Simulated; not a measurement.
# How long does r²SCAN take for CH3BLi2?

CH3BLi2 has 7 atoms, and is taken here as neutral and with spin multiplicity 1. A run at the r²SCAN-D4/def2-SVP level (61 basis functions) needed 1.1 s, on 2 threads of an Arm Neoverse V2. Every run below took under ten seconds.

Neighbour distances include: B–C 1.36 Å, Li–C 2.23 to 2.32 Å, Li–B 1.97 Å, Li–Li 2.91 Å. No bond of normal length joins CHBLi2, H and H, which come within 0.81 Å. Single points, run with an electronic-structure code. Each run used 2 threads of an Arm Neoverse V2.

| Method | Basis | Energy (hartree) | Wall time | Notes |
| --- | --- | --- | --- | --- |
| r²SCAN-D4 | def2-SVP (61 functions) | −79.56880 | 1.1 s | no search from other starts |
| HF | STO-3G (23 functions) | −78.02711 | 0.08 s |  |

No ratio is drawn from the two times, since the runs differ in settings.

The r²SCAN-D4/def2-SVP run was launched with `dft run input.yaml --threads 2 --pin off --max-ram 4350MiB --events-out events.jsonl --progress --plain --runs-dir runs`.

Each time is the wall time of a single run on a host shared with other jobs, which makes it rough. The program was a development build of December 2026, and later builds may differ in speed. Unless noted, its times include a search for a lower state from other starts. Results belong to these settings; their convergence is not shown here.
